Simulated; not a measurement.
# The cost of calculations on C2H2BBe

C2H2BBe has 6 atoms, and is taken here with a charge of +1 and with spin multiplicity 1. A run at the r²SCAN-D4/def2-SVP level (61 basis functions) took 3.0 s, on 1 thread of an Intel Xeon at 2.5 GHz (Skylake/Cascade Lake). Every run below took under ten seconds.

Neighbour distances include: C–C 1.37 Å, B–C 1.47 to 1.57 Å, Be–C 1.61 Å, C–H 1.07 Å. Single points, computed with an electronic-structure code. Each run used 1 thread of an Intel Xeon at 2.5 GHz (Skylake/Cascade Lake).
- r²SCAN-D4 (def2-SVP, 61 functions; no search from other starts): 3.0 s; energy −116.42378 hartree
- HF (STO-3G, 22 functions): 0.34 s; energy −114.41142 hartree

No ratio is drawn from the two times, since the runs differ in settings.

The r²SCAN-D4/def2-SVP run was launched with `dft run input.yaml --threads 1 --pin off --max-ram 2610MiB --events-out events.jsonl --progress --plain --runs-dir runs`.

Times are wall-clock times, each measured once on a shared host, where other jobs can slow it. The program was a development build of December 2026, and later builds may differ in speed. Unless noted, its times include a search for a lower state from other starts. Results belong to these settings; their convergence is not shown here.
